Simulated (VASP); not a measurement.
Th2Te at 3 levels of theory: results, times and hardware

The system is a crystal of composition Th2Te. A run at the r²SCAN+SOC level (3 atoms, 8×8×8 k mesh) finished in 71 min in VASP, with 1 MPI rank on an Intel Xeon.

Cell: 3 atoms, space group Fm-3m, edges of 5.162 Å, angles of 60°, 32.42 Å³ per atom. Single points, run with VASP 6.6.1. Settings: plane waves to 500 eV with PAW (Te, Th); an 8×8×8 k mesh; no spin polarisation. Each run used 1 MPI rank on an Intel Xeon.

Method  Gap (eV)  Pressure (GPa)  Wall time
LDA     none      0.0             60 s
PBEsol  none      1.4             77 s

No ratio is drawn from the two times, because of possibly different loads on the hosts.

Another cell: 3 atoms, space group Fm-3m, edges of 5.496 Å, angles of 60°, 39.12 Å³ per atom. Single point with populations, run with VASP 6.6.1. Settings: plane waves to 800 eV with PAW (Te, Th); an 8×8×8 k mesh; noncollinear spin. r²SCAN+SOC took 71 min with 1 MPI rank on an Intel Xeon. Result: pressure −6.6 GPa.

The time of r²SCAN+SOC includes a first step with PBE, which took 16 min.

Each step of the r²SCAN+SOC run was launched with:
    mpirun -np 1 vasp_ncl > vasp.out

Times are wall-clock times, each measured once on a shared host, where other jobs can slow it. The results hold for the settings shown, and need not be converged.
